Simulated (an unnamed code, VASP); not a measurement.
# The cost of calculations on Zr4

The system is an interface cell of composition Zr4. A relaxation of the atoms and part of the cell at the r²SCAN level (4 atoms, 18×18×8 k mesh) took 32 s in the unnamed code, on 4 threads of an Intel Xeon 6975P-C (Granite Rapids).

Starting cell: 4 atoms, edges of 3.236, 3.236 and 10.367 Å, angles of 90°, 90° and 120°. Relaxation of the atoms and part of the cell, computed with the unnamed code. Further output: fields on a grid. Settings: plane waves to 500 eV with PAW (an earlier set); an 18×18×8 k mesh; no spin polarisation. r²SCAN took 32 s on 4 threads of an Intel Xeon 6975P-C (Granite Rapids). Result: no gap.

Another structure of this composition: 4 atoms, edges of 3.231, 3.231 and 10.350 Å, angles of 90°, 90° and 120°. Single point with forces and stress, run with VASP 6.6.1. Settings: plane waves to 400 eV with PAW (Zr_sv); an 18×18×8 k mesh; no spin polarisation; PBE. Result: no gap.

The r²SCAN run was launched with `dft run input.yaml --threads 4 --pin off --max-ram 10240MiB --backend cpu --events-out ev --progress --plain --runs-dir out`.

Each time is the wall time of a single run on a host shared with other jobs, which makes it rough. The unnamed code was a development build of December 2026, and later builds may differ in speed. The results hold for the settings shown, and need not be converged.
